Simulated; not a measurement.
# Na4H5 at 10 levels of theory: results, times and hardware

Na4H5 has 9 atoms, and is taken here as neutral and with spin multiplicity 2. A run at the CCSD(T)/def2-SVP level (85 basis functions) took 18 s, on 4 threads of an Arm Neoverse V1, building on an earlier run. Every run below took under a minute.

Neighbour distances: Na–Na 3.30 to 3.61 Å, Na–H 2.04 to 2.25 Å, H–H 0.77 Å. No bond of normal length joins Na4H3 and H2, which come within 2.62 Å. Single points, run with an electronic-structure code. Settings: unrestricted; no search from other starts. Each run used 4 threads of an Arm Neoverse V1.

| Method | Basis | Energy (hartree) | Correlation energy (hartree) | Wall time | Notes |
| --- | --- | --- | --- | --- | --- |
| BLYP-D4 | def2-TZVP (158 functions) | −652.12813 | – | 3.9 s | started from an earlier run |
| PBE-D4 | def2-TZVP (158 functions) | −651.64775 | – | 3.2 s | started from an earlier run |
| r²SCAN-D4 | def2-TZVP (158 functions) | −651.99656 | – | 7.0 s | started from an earlier run |
| HF | STO-3G (41 functions) | −641.87571 | – | 0.15 s |  |
| CAM-B3LYP-D4 | def2-TZVP (158 functions) | −652.09371 | – | 5.5 s | started from an earlier run |
| PBE0-D4 | def2-TZVP (158 functions) | −651.71071 | – | 3.8 s | started from an earlier run |
| ωB97M-V | def2-TZVP (158 functions) | −652.02875 | – | 14 s | started from an earlier run |
| MP2 | def2-TZVP (158 functions) | −651.02956 | −0.75640 | 2.4 s | 4 frozen orbitals; started from an earlier run |
| RPA@PBE | def2-TZVP (158 functions) | −651.47901 | −1.23365 | 5.5 s | 4 frozen orbitals; started from an earlier run |
| CCSD(T) | def2-SVP (85 functions) | −650.16292 | −0.13037 | 18 s | 4 frozen orbitals; started from an earlier run |

No ratio to PBE-D4/def2-TZVP is drawn for the higher levels, because of different settings or a start from an earlier run.

The CCSD(T)/def2-SVP run was launched with `dft run in.yaml --threads 4 --pin off --events-out ev --progress --plain --max-ram 3916MiB`.

Times are wall-clock times, each measured once on a shared host, where other jobs can slow it. The times of the program are those of a development build of December 2026. Results belong to these settings; their convergence is not shown here.
